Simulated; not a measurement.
# Timings for C6H15F3GaP: BLYP, CCSD(T) and more

C6H15F3GaP (SMILES CC[P+](CC)(CC)[Ga-]([F])([F])[F]) has 26 atoms, and is taken here as neutral and with spin multiplicity 1. A run at the CCSD(T)/def2-TZVPP level (579 basis functions) took 79 s, on one NVIDIA H100 GPU and 11 threads of an AMD EPYC 7R13 (Zen 3).

Neighbour distances include: Ga–P 2.40 Å, Ga–F 1.77 Å, C–P 1.82 Å, C–C 1.52 Å. Single points, run with an electronic-structure code. Hardware for each run: one NVIDIA H100 GPU and 11 threads of an AMD EPYC 7R13 (Zen 3).

| Method | Basis | Energy (hartree) | Correlation energy (hartree) | HOMO–LUMO gap (eV) | Dipole (D) | Wall time | Notes |
| --- | --- | --- | --- | --- | --- | --- | --- |
| BLYP-D4 | def2-TZVPP (579 functions) | −2803.77996 | – | 6.21 | – | 2.8 s |  |
| revPBE-D4 | def2-TZVPP (579 functions) | −2803.51359 | – | 6.21 | – | 3.3 s |  |
| B97M-V | def2-TZVPP (579 functions) | −2803.28261 | – | 6.67 | – | 3.2 s |  |
| r²SCAN-D4 | def2-TZVPP (579 functions) | −2803.54170 | – | 6.71 | 8.53 | 3.2 s | also forces |
| HSE06-D4 | def2-TZVPP (579 functions) | −2802.86104 | – | 7.64 | – | 4.2 s |  |
| PBE0-D4 | def2-TZVPP (579 functions) | −2802.89744 | – | 8.42 | – | 3.0 s |  |
| ωB97X-V | def2-TZVPP (579 functions) | −2803.45008 | – | 12.74 | – | 3.8 s |  |
| B2PLYP | def2-TZVPP (579 functions) | −2802.96201 | – | – | – | 4.2 s | 23 frozen orbitals |
| MP2 | def2-QZVPP (1122 functions) | −2801.34881 | −2.60068 | – | – | 11 s | 23 frozen orbitals |
| RPA@PBE | def2-TZVPP (579 functions) | −2802.03873 | −3.51666 | – | – | 4.3 s | 23 frozen orbitals |
| CCSD(T) | def2-TZVPP (579 functions) | −2801.02881 | −2.35635 | – | – | 79 s | 23 frozen orbitals |

No ratio to BLYP-D4/def2-TZVPP is drawn for the higher levels, because of different settings or a GPU on a shared host.

The CCSD(T)/def2-TZVPP run was launched with `dft run in.yaml --threads 11 --pin off --events-out ev --progress --plain --max-ram 174080MiB --backend cuda --devices 0, --max-vram 75GiB`.

Each time is the wall time of a single run on a shared host, where other jobs can slow it. The program was a development build of December 2026, and later builds may differ in speed. Unless noted, its times include a search for a lower state from other starts. The results hold for the settings shown, and need not be converged.
